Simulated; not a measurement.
# Timings for CuHg2AlN2: PBE and r²SCAN

The system is a crystal of composition CuHg2AlN2. A run at the r²SCAN level (6 atoms, 10×10×4 k mesh) finished in 3.0 min, on 1 thread of an Arm Neoverse N1. Every run below took under ten minutes.

Cell: 6 atoms, space group P4mm, edges of 3.764, 3.764 and 9.047 Å, angles of 90°, 21.37 Å³ per atom. Single points with forces and stress, computed with an electronic-structure code. Settings: a 10×10×4 k mesh; no spin polarisation. Each run used 1 thread of an Arm Neoverse N1.
- PBE (plane waves to 420 eV with PAW; also bands on a path, DOS, Bader charges, populations and fields on a grid): 5.4 min; gap 0.19 eV, pressure 0.0 GPa, largest force 0.006 eV/Å
- r²SCAN (plane waves to 500 eV with PAW): 3.0 min; gap 0.32 eV, pressure −2.4 GPa, largest force 0.305 eV/Å

No ratio is drawn from the two times, since the runs differ in settings.

The r²SCAN run was launched with `dft run input.yaml --threads 1 --pin off --max-ram 2560MiB --backend cpu --events-out ev --progress --plain --runs-dir out`.

Times are wall-clock times, each measured once on a host shared with other jobs, which makes it rough. The program was a development build of December 2026, and later builds may differ in speed. Gaps are read on the k mesh, which can miss the band edges. Results belong to these settings; their convergence is not shown here.
